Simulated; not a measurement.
# Timings for CH5LiN: PBE, CCSD(T) and more

CH5LiN has 8 atoms, and is taken here with a charge of +1 and with spin multiplicity 1. A run at the CCSD(T)/def2-TZVPPD level (181 basis functions) finished in 26 s, on 2 threads of an Arm Neoverse V2. Every run below took under a minute.

Neighbour distances: C–N 1.48 Å, Li–N 1.95 Å, N–H 1.02 Å, C–H 1.09 Å. Single points, computed with an electronic-structure code. Each one ran with 2 threads of an Arm Neoverse V2.

| Method | Basis | Energy (hartree) | Correlation energy (hartree) | HOMO–LUMO gap (eV) | Wall time | Notes |
| --- | --- | --- | --- | --- | --- | --- |
| PBE-D4 | def2-TZVPPD (181 functions) | −103.09437 | – | – | 1.7 s |  |
| revPBE-D4 | def2-TZVPPD (181 functions) | −103.22456 | – | – | 1.6 s |  |
| B97M-V | def2-TZVPPD (181 functions) | −103.26047 | – | – | 7.5 s |  |
| r²SCAN-D4 | def2-TZVPPD (181 functions) | −103.18248 | – | – | 3.3 s |  |
| HF | STO-3G (20 functions) | −101.28602 | – | – | 0.10 s |  |
| HSE06-D4 | def2-TZVPPD (181 functions) | −103.10615 | – | – | 2.3 s |  |
| PBE0-D4 | def2-TZVPPD (181 functions) | −103.11286 | – | 8.37 | 2.4 s |  |
| ωB97M-V | def2-TZVPPD (181 functions) | −103.18433 | – | – | 7.5 s |  |
| B2PLYP | def2-TZVPPD (181 functions) | −103.15668 | – | – | 4.1 s | 2 frozen orbitals |
| MP2 | def2-QZVPPD (326 functions) | −103.02542 | −0.46045 | – | 11 s | 2 frozen orbitals |
| CCSD(T) | def2-TZVPPD (181 functions) | −103.03838 | −0.47827 | – | 26 s | 2 frozen orbitals |

On like hardware and at like settings, ωB97M-V/def2-TZVPPD took about 4.4 times as long as PBE-D4/def2-TZVPPD, B2PLYP/def2-TZVPPD about 2.4 times and CCSD(T)/def2-TZVPPD about 15 times. No ratio to PBE-D4/def2-TZVPPD is drawn for MP2/def2-QZVPPD, since the runs differ in settings.

The CCSD(T)/def2-TZVPPD run was launched with `dft run in.yaml --threads 2 --pin off --events-out ev --progress --plain --max-ram 5222MiB`.

Each time is the wall time of a single run on a shared host, where other jobs can slow it. The times of the program are those of a development build of December 2026. Unless noted, its times include a search for a lower state from other starts. Results belong to these settings; their convergence is not shown here.
